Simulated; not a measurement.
# Mg5S5: results and run times by method

Mg5S5 has 10 atoms, and is taken here as neutral and with spin multiplicity 1. A run at the MP2/def2-SVP level (180 basis functions) needed 8.0 s, on 4 threads of an Arm Neoverse V1, building on an earlier run. Every run below took under a minute.

Neighbour distances: S–S 2.24 Å, Mg–S 2.33 to 2.56 Å, Mg–Mg 2.89 to 3.47 Å. Single points, computed with an electronic-structure code. Settings: no search from other starts; started from an earlier run. Each one ran with 4 threads of an Arm Neoverse V1.

| Method | Basis | Energy (hartree) | Correlation energy (hartree) | HOMO–LUMO gap (eV) | Dipole (D) | Wall time | Notes |
| --- | --- | --- | --- | --- | --- | --- | --- |
| LDA | def2-TZVP (345 functions) | −2980.33087 | – | 1.29 | – | 6.0 s |  |
| PBE-D4 | def2-TZVP (345 functions) | −2990.40972 | – | 1.32 | 1.66 | 12 s | also forces |
| r²SCAN-D4 | def2-TZVP (345 functions) | −2991.60894 | – | 1.52 | – | 24 s |  |
| PBE0-D4 | def2-TZVP (345 functions) | −2990.65791 | – | 2.50 | – | 30 s |  |
| B2PLYP | def2-TZVP (345 functions) | −2990.87969 | – | – | – | 37 s | 30 frozen orbitals |
| MP2 | def2-SVP (180 functions) | −2985.96480 | −0.82496 | – | – | 8.0 s | 30 frozen orbitals |

No ratio to PBE-D4/def2-TZVP is drawn for the higher levels, since the runs differ in settings.

The MP2/def2-SVP run was launched with `dft run in.yaml --threads 4 --pin off --events-out ev --progress --plain --max-ram 4787MiB`.

Times are wall-clock times, each measured once on a shared host, where other jobs can slow it. The program was a development build of December 2026, and later builds may differ in speed. The results hold for the settings shown, and need not be converged.
